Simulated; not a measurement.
# AlBGeH4 at 2 levels of theory: results, times and hardware

AlBGeH4 has 7 atoms, and is taken here as neutral and with spin multiplicity 1. A run at the r²SCAN-D4/def2-SVP level (84 basis functions) finished in 2.9 s, on 1 thread of an Arm Neoverse V1. Every run below took under ten seconds.

Neighbour distances include: Al–Ge 2.55 Å, B–Ge 2.27 Å, Al–B 2.06 Å, Al–H 1.85 Å. Single points, computed with an electronic-structure code. Each run used 1 thread of an Arm Neoverse V1.

| Method | Basis | Energy (hartree) | Wall time | Notes |
| --- | --- | --- | --- | --- |
| r²SCAN-D4 | def2-SVP (84 functions) | −2346.18411 | 2.9 s | no search from other starts |
| HF | STO-3G (36 functions) | −2317.28283 | 0.24 s |  |

No ratio is drawn from the two times, since the runs differ in settings.

The r²SCAN-D4/def2-SVP run was launched with `dft run input.yaml --threads 1 --pin off --max-ram 2610MiB --events-out events.jsonl --progress --plain --runs-dir runs`.

Each time is the wall time of a single run on a shared host, where other jobs can slow it. The times of the program are those of a development build of December 2026. Unless noted, its times include a search for a lower state from other starts. Results belong to these settings; their convergence is not shown here.
